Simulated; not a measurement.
How long does r²SCAN take for Li2BCPO7?

The system is a periodic cell of composition Li2BCPO7. A run at the r²SCAN level (24 atoms, 4×5×3 k mesh) needed 46 s, on 1 thread of an Intel Xeon 6975P-C (Granite Rapids). Every run below took under a minute.

Cell: 24 atoms, space group P2_1/m, edges of 5.409, 5.059 and 9.428 Å, angles of 90°, 101.9° and 90°, 10.52 Å³ per atom. Single points with forces, stress, populations and field gradients, computed with an electronic-structure code. Settings: a 4×5×3 k mesh; no spin polarisation. Hardware for each run: 1 thread of an Intel Xeon 6975P-C (Granite Rapids).

Method  Basis        Gap (eV)  Pressure (GPa)  Largest force (eV/Å)  Wall time  Notes
PBE     PAW, 420 eV  5.76      −0.3            0.336                 29 s       also fields on a grid
r²SCAN  PAW, 500 eV  6.49      −5.2            0.887                 46 s

No ratio is drawn from the two times, since the runs differ in settings.

The r²SCAN run was launched with:
    dft run input.yaml --threads 1 --pin off --max-ram 2560MiB --backend cpu --events-out ev --progress --plain --runs-dir out

Times are wall-clock times, each measured once on a host shared with other jobs, which makes it rough. The program was a development build of December 2026, and later builds may differ in speed. Gaps are read on the k mesh, which can miss the band edges. Results belong to these settings; their convergence is not shown here.
